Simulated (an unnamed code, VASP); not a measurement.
# What PBE and r²SCAN cost for LuBr3

The system is a crystal of composition LuBr3. A relaxation of cell and atoms at the r²SCAN+rVV10 level (4 atoms, 4×4×4 k mesh) needed 28 min in VASP, with 1 MPI rank on an AMD EPYC (Zen 5).

Starting cell: 4 atoms, space group Pm-3m, edges of 5.408 Å, angles of 90°, 39.55 Å³ per atom. Relaxation of cell and atoms, computed with VASP 6.6.1. Settings: plane waves to 660 eV with PAW (Br, Lu); a 4×4×4 k mesh; no spin polarisation. r²SCAN+rVV10 took 28 min with 1 MPI rank on an AMD EPYC (Zen 5). Result: relaxed volume 40.23 Å³/atom, gap 3.80 eV.

The time of r²SCAN+rVV10 includes a first relaxation with PBE, which took 7.7 min.

Starting cell: 4 atoms, space group P4/mmm, edges of 5.469, 5.469 and 4.727 Å, angles of 90°, 35.35 Å³ per atom. Relaxation of cell and atoms, run with the unnamed code. Settings: plane waves to 420 eV with PAW; a 4×4×4 k mesh; no spin polarisation. PBE result: relaxed volume 25.82 Å³/atom, no gap.

Each step of the r²SCAN+rVV10 run was launched with `mpirun -np 1 vasp_std > vasp.out`.

Each time is the wall time of a single run on a shared host, where other jobs can slow it. The unnamed code was a development build of December 2026. Gaps are read on the k mesh, which can miss the band edges. Results belong to these settings; their convergence is not shown here.
